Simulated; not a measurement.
# How long does r²SCAN take for LiCu2?

The system is a crystal of composition LiCu2. A relaxation of cell and atoms at the r²SCAN level (3 atoms, 14×14×14 k mesh) finished in 7.7 min, on 1 thread of an AMD EPYC (Zen 3). Every run below took under ten minutes.

Starting cell: 3 atoms, space group I4/mmm, edges of 3.092, 3.092 and 4.975 Å, angles of 108.1°, 108.1° and 90°, 14.24 Å³ per atom. Relaxation of cell and atoms, run with an electronic-structure code. Settings: plane waves to 500 eV with PAW; a 14×14×14 k mesh; no spin polarisation. r²SCAN took 7.7 min on 1 thread of an AMD EPYC (Zen 3). Result: relaxed volume 11.94 Å³/atom, no gap.

Starting cell: 3 atoms, space group I4/mmm, edges of 3.071, 3.071 and 4.939 Å, angles of 108.1°, 108.1° and 90°, 13.95 Å³ per atom. Relaxation of cell and atoms, run with an electronic-structure code. Settings: plane waves to 420 eV with PAW; a 14×14×14 k mesh; no spin polarisation. PBEsol took 32 s on 1 thread of an AMD EPYC 9R45 (Zen 5). Result: relaxed volume 11.72 Å³/atom, no gap.

The r²SCAN run was launched with `dft run input.yaml --threads 1 --pin off --max-ram 2560MiB --backend cpu --events-out ev --progress --plain --runs-dir out`.

Each time is the wall time of a single run on a host shared with other jobs, which makes it rough. The times of the program are those of a development build of December 2026. The results hold for the settings shown, and need not be converged.
